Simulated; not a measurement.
# The cost of calculations on Ga63O96

The system is a supercell of composition Ga63O96 with a charge of −2 per cell. A run at the HSE06 level (159 atoms, 1×1×1 shifted k mesh) took 8.3 min, on one NVIDIA GB300 GPU and 8 threads of an Arm Neoverse V2. Every run below took under ten minutes.

Cell: 159 atoms, edges of 12.456, 12.333 and 11.754 Å, angles of 90°, 103.7° and 90°, 11.03 Å³ per atom. Single points with forces, run with an electronic-structure code. Settings: a 1×1×1 k mesh; spin-polarised; total moment held. Each run used one NVIDIA H100 GPU and 4 threads of an AMD EPYC 7R13 (Zen 3).
- PBE (plane waves to 420 eV with PAW (an earlier set); started from an earlier run): 8.5 s; gap 0.11 eV, largest force 0.021 eV/Å, net moment 1.00 μB
- r²SCAN (plane waves to 500 eV with PAW (an earlier set)): 18 s; gap 0.13 eV, largest force 0.440 eV/Å, net moment 1.00 μB

No cost ratio is given, since the runs differ in settings.

Another structure of this composition: 159 atoms, edges of 12.277, 12.189 and 11.621 Å, angles of 90°, 103.7° and 90°, 10.63 Å³ per atom. Single point with forces, populations and analysis of states, run with an electronic-structure code. Settings: plane waves to 420 eV with PAW; a 1×1×1 shifted k mesh; spin-polarised; symmetry off. HSE06 took 8.3 min on one NVIDIA GB300 GPU and 8 threads of an Arm Neoverse V2. Result: gap 0.37 eV, largest force 0.785 eV/Å, net moment 1.00 μB.

The forces show that the atoms are well away from equilibrium.

The HSE06 run was launched with `dft run in.yaml --threads 8 --pin off --max-ram 118750MiB --runs-dir r --events-out ev --progress --plain --backend cuda --devices 0,`.

Each time is the wall time of a single run on a host shared with other jobs, which makes it rough. Other jobs may have used the GPU too. The times of the program are those of a development build of December 2026. With spin, its times can include a search for a lower state. Gaps lie between the cell's highest filled and lowest empty level on the k mesh. The results hold for the settings shown, and need not be converged.
